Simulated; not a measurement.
# Timings for Ga12P12: PBEsol, HSE06 and more

The system is a slab of composition Ga12P12. A run at the HSE06 level (24 atoms, 4×4×1 k mesh) took 39 s, on one NVIDIA H100 GPU and 4 threads of an AMD EPYC 7R13 (Zen 3). Every run below took under five minutes.

Cell: 24 atoms, edges of 6.323, 6.637 and 23.580 Å, angles of 90°. Single points, run with an electronic-structure code. Settings: plane waves to 420 eV with PAW (an earlier set); no spin polarisation. Each one ran with one NVIDIA H100 GPU and 4 threads of an AMD EPYC 7R13 (Zen 3).

| Method | k mesh | Gap (eV) | Largest force (eV/Å) | Wall time | Notes |
| --- | --- | --- | --- | --- | --- |
| PBEsol | 8×6×1 | 1.45 | 0.012 | 6.0 s | also forces |
| HSE06 | 4×4×1 | 2.34 | – | 39 s |  |

No ratio is drawn from the two times, since the runs differ in settings.

Another structure of this composition, at the start: 24 atoms, edges of 6.322, 6.635 and 23.577 Å, angles of 90°. Relaxation of the atoms, computed with an electronic-structure code. Further output: fields on a grid. Settings: plane waves to 500 eV with PAW (an earlier set); a 6×6×1 k mesh; no spin polarisation. r²SCAN+rVV10 took 4.8 min on 4 threads of an Intel Xeon 6975P-C (Granite Rapids). Result: gap 1.81 eV.

The r²SCAN+rVV10 run was launched with `dft run input.yaml --threads 4 --pin off --max-ram 11264MiB --backend cpu --events-out ev --progress --plain --runs-dir out`.

Each time is the wall time of a single run on a host shared with other jobs, which makes it rough. Other jobs may have used the GPU too. The times of the program are those of a development build of December 2026. Gaps lie between the cell's highest filled and lowest empty level on the k mesh. Results belong to these settings; their convergence is not shown here.
